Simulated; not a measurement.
Timings for C6H14Cl2O2Zr: LC-ωPBE and ωB97M-V

C6H14Cl2O2Zr (SMILES CC(C)[O][Zr]([Cl])([Cl])[O]C(C)C) has 25 atoms, and is taken here as neutral and with spin multiplicity 3, which need not be its ground state. A run at the ωB97M-V/def2-SVP level (249 basis functions) needed 81 s, on 11 threads of an AMD EPYC 7R13 (Zen 3).

Neighbour distances include: Zr–Cl 2.37 Å, Zr–O 1.89 Å, C–O 1.41 Å, C–C 1.51 Å. Single point with forces, run with an electronic-structure code. Settings: def2-mTZVPP (319 functions); unrestricted; core potential. LC-ωPBE took 8.5 s on one NVIDIA H100 GPU and 11 threads of an AMD EPYC 7R13 (Zen 3). Result: energy −1354.71503 hartree, dipole 9.93 D.

Another geometry was used too. Neighbour distances include: Zr–Cl 2.35 to 2.37 Å, Zr–O 1.85 to 1.89 Å, C–O 1.41 to 1.43 Å, C–C 1.41 to 1.56 Å. The geometry need not be a minimum. Single point with forces, run with an electronic-structure code. Settings: def2-SVP (249 functions); restricted open-shell; core potential. ωB97M-V took 81 s on 11 threads of an AMD EPYC 7R13 (Zen 3). Result: energy −1354.12736 hartree, dipole 9.02 D.

The ωB97M-V/def2-SVP run was launched with:
    dft run in.yaml --threads 11 --pin off --events-out ev --progress --plain --max-ram 120832MiB --backend cpu

Each time is the wall time of a single run on a shared host, where other jobs can slow it. The times of the program are those of a development build of December 2026. Unless noted, its times include a search for a lower state from other starts. Results belong to these settings; their convergence is not shown here.
